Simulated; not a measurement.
# C4H5BOS: results and run times by method

C4H5BOS (SMILES Bc1cocc1S) has 12 atoms, and is taken here as neutral and with spin multiplicity 1. A run at the CCSD(T)/def2-SVP level (127 basis functions) finished in 20 s, on 2 threads of an Intel Xeon Platinum 8488C (Sapphire Rapids). Every run below took under a minute.

Neighbour distances include: C–S 1.75 Å, C–O 1.33 to 1.38 Å, C–C 1.37 to 1.46 Å, B–C 1.52 Å. Single points, computed with an electronic-structure code. Hardware for each run: 2 threads of an Intel Xeon Platinum 8488C (Sapphire Rapids).
- MP2 (def2-TZVPP, 298 functions; 11 frozen orbitals): 11 s; energy −652.65488 hartree, correlation energy −1.13400 hartree
- CCSD(T) (def2-SVP, 127 functions; 11 frozen orbitals): 20 s; energy −652.09542 hartree, correlation energy −1.00038 hartree

No cost ratio is given, since the runs differ in settings.

Another geometry was used too. Neighbour distances include: C–S 1.75 Å, C–O 1.33 to 1.35 Å, C–C 1.36 to 1.44 Å, B–C 1.52 Å. Single point, computed with an electronic-structure code. Settings: def2-SVP (127 functions); no search from other starts. r²SCAN-D4 took 1.9 s on 2 threads of an Intel Xeon Platinum 8488C (Sapphire Rapids). Result: energy −653.16932 hartree, HOMO–LUMO gap 2.90 eV.

The CCSD(T)/def2-SVP run was launched with `dft run input.yaml --threads 2 --pin off --max-ram 5220MiB --events-out events.jsonl --progress --plain --runs-dir runs`.

Each time is the wall time of a single run on a host shared with other jobs, which makes it rough. The times of the program are those of a development build of December 2026. Unless noted, its times include a search for a lower state from other starts. The results hold for the settings shown, and need not be converged.
